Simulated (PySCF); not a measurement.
# How long does PBE0 take for C5H13NSi?

C5H13NSi (SMILES CC1CC(N[SiH3])C1) has 20 atoms, and is taken here as neutral and with spin multiplicity 1. An NMR calculation at the PBE0/pcSseg-1 level (191 basis functions) needed 24 s in PySCF, on 1 thread of an Arm Neoverse V2. Every run below took under a minute.

Neighbour distances include: Si–N 1.72 Å, C–N 1.44 Å, C–C 1.52 to 1.55 Å, Si–H 1.46 to 1.47 Å. NMR calculations with field gradients, computed with PySCF 2.14.0 (with in-house routines). Settings: density fitting. Hardware for each run: 1 thread of an Arm Neoverse V2.

| Method | Basis | Mean C shielding (ppm) | Mean H shielding (ppm) | HOMO–LUMO gap (eV) | Wall time | Notes |
| --- | --- | --- | --- | --- | --- | --- |
| PBE0 | pcSseg-1 (191 functions) | 152.7 | 29.20 | 7.31 | 24 s |  |
| mPW1PW91 | ANO-RCC-VDZP (167 functions) | 157.1 | 29.22 | 6.88 | 42 s | continuum solvent, acetone |

No ratio is drawn from the two times, since the runs differ in settings.

Times are wall-clock times, each measured once on a shared host, where other jobs can slow it. Results belong to these settings; their convergence is not shown here.
